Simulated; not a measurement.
# C3H6ClNSi at 11 levels of theory: results, times and hardware

C3H6ClNSi (SMILES C[Si](C)(Cl)C#N) has 12 atoms, and is taken here as neutral and with spin multiplicity 1. A run at the CCSD(T)/def2-TZVPP level (292 basis functions) finished in 5.4 min, on 4 threads of an Arm Neoverse V2. Every run below took under ten minutes.

Neighbour distances: Si–Cl 2.05 Å, Si–C 1.85 to 1.86 Å, C–N 1.15 Å, C–H 1.09 Å. Single points, run with an electronic-structure code. Each one ran with 4 threads of an Arm Neoverse V2.

| Method | Basis | Energy (hartree) | Correlation energy (hartree) | HOMO–LUMO gap (eV) | Dipole (D) | Wall time | Notes |
| --- | --- | --- | --- | --- | --- | --- | --- |
| LDA | def2-TZVPP (292 functions) | −918.34095 | – | 6.03 | – | 1.4 s |  |
| BLYP-D4 | def2-TZVPP (292 functions) | −922.49154 | – | 6.19 | – | 2.3 s |  |
| B97M-V | def2-TZVPP (292 functions) | −922.35212 | – | 6.88 | – | 10 s |  |
| r²SCAN-D4 | def2-TZVPP (292 functions) | −922.39102 | – | 6.72 | 4.13 | 5.5 s | also forces |
| HSE06-D4 | def2-TZVPP (292 functions) | −922.04639 | – | 7.72 | – | 4.1 s |  |
| PBE0-D4 | def2-TZVPP (292 functions) | −922.07109 | – | 8.50 | – | 3.7 s |  |
| ωB97X-V | def2-TZVPP (292 functions) | −922.38279 | – | 13.14 | – | 9.0 s |  |
| PBE-QIDH | def2-TZVPP (292 functions) | −921.87199 | – | – | – | 7.0 s | 14 frozen orbitals |
| MP2 | def2-QZVPP (548 functions) | −921.25828 | −1.06670 | – | – | 34 s | 14 frozen orbitals |
| RPA@PBE | def2-TZVPP (292 functions) | −921.72586 | −1.62590 | – | – | 7.0 s | 14 frozen orbitals |
| CCSD(T) | def2-TZVPP (292 functions) | −921.25180 | −1.08917 | – | – | 5.4 min | 14 frozen orbitals |

On like hardware and at like settings, PBE-QIDH/def2-TZVPP took about 4.8 times as long as LDA/def2-TZVPP, RPA@PBE/def2-TZVPP about 4.8 times and CCSD(T)/def2-TZVPP about 220 times. No ratio to LDA/def2-TZVPP is drawn for r²SCAN-D4/def2-TZVPP or MP2/def2-QZVPP, since the runs differ in settings.

The CCSD(T)/def2-TZVPP run was launched with `dft run in.yaml --threads 4 --pin off --events-out ev --progress --plain --max-ram 10444MiB`.

Times are wall-clock times, each measured once on a host shared with other jobs, which makes it rough. The program was a development build of December 2026, and later builds may differ in speed. Unless noted, its times include a search for a lower state from other starts. Results belong to these settings; their convergence is not shown here.
